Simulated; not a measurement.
# CH3GaOSi at 3 levels of theory: results, times and hardware

CH3GaOSi has 7 atoms, and is taken here as neutral and with spin multiplicity 1. A run at the CCSD(T)/def2-TZVP level (165 basis functions) took 43 s, on 2 threads of an Arm Neoverse V1. Every run below took under a minute.

Neighbour distances include: Ga–O 1.83 Å, Si–O 1.64 Å, Si–C 1.70 Å, Si–H 1.48 Å. Single points, run with an electronic-structure code. Each one ran with 2 threads of an Arm Neoverse V1.
- PBE0 (def2-TZVPD, 201 functions; also forces): 7.8 s; energy −2329.06575 hartree, HOMO–LUMO gap 4.30 eV, dipole 2.87 D
- CCSD(T) (def2-TZVP, 165 functions; 16 frozen orbitals): 43 s; energy −2327.51149 hartree, correlation energy −0.75724 hartree

No cost ratio is given, since the runs differ in settings.

Another geometry was used too. Neighbour distances include: Ga–O 1.80 Å, Si–O 1.62 Å, Si–C 1.75 Å, Si–H 1.46 Å. Single point, run with an electronic-structure code. Settings: def2-SVP (93 functions); no search from other starts. r²SCAN-D4 took 1.6 s on 2 threads of an Arm Neoverse V1. Result: energy −2328.98266 hartree.

The CCSD(T)/def2-TZVP run was launched with `dft run input.yaml --threads 2 --pin off --max-ram 4350MiB --events-out events.jsonl --progress --plain --runs-dir runs`.

Times are wall-clock times, each measured once on a host shared with other jobs, which makes it rough. The times of the program are those of a development build of December 2026. Unless noted, its times include a search for a lower state from other starts. Results belong to these settings; their convergence is not shown here.
